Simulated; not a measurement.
Timings for C2H7GaS2: r²SCAN, CCSD(T) and more

C2H7GaS2 (SMILES [CH3][Ga]([SH])[CH2]S) has 12 atoms, and is taken here as neutral and with spin multiplicity 1. A run at the CCSD(T)/def2-SVP level (131 basis functions) finished in 56 s, on 2 threads of an AMD EPYC (Zen 3). Every run below took under a minute.

Neighbour distances include: Ga–S 2.22 Å, Ga–C 1.96 to 1.97 Å, C–S 1.84 Å, S–H 1.35 Å. Single points, computed with an electronic-structure code. Hardware for each run: 2 threads of an AMD EPYC (Zen 3).

Method   Basis                       Energy (hartree)  Correlation energy (hartree)  Wall time  Notes
MP2      def2-TZVPP (292 functions)  −2799.15950       −0.94132                      29 s       21 frozen orbitals
CCSD(T)  def2-SVP (131 functions)    −2798.45076       −0.84594                      56 s       21 frozen orbitals

No ratio is drawn from the two times, since the runs differ in settings.

Another geometry was used too. Neighbour distances include: Ga–S 2.25 Å, Ga–C 2.04 to 2.08 Å, C–S 1.83 Å, S–H 1.33 to 1.34 Å. Single point, computed with an electronic-structure code. Settings: def2-SVP (131 functions); no search from other starts. r²SCAN-D4 took 5.7 s on 2 threads of an AMD EPYC (Zen 3). Result: energy −2801.03561 hartree, HOMO–LUMO gap 3.91 eV.

The CCSD(T)/def2-SVP run was launched with:
    dft run input.yaml --threads 2 --pin off --max-ram 5220MiB --events-out events.jsonl --progress --plain --runs-dir runs

Each time is the wall time of a single run on a shared host, where other jobs can slow it. The times of the program are those of a development build of December 2026. Unless noted, its times include a search for a lower state from other starts. The results hold for the settings shown, and need not be converged.
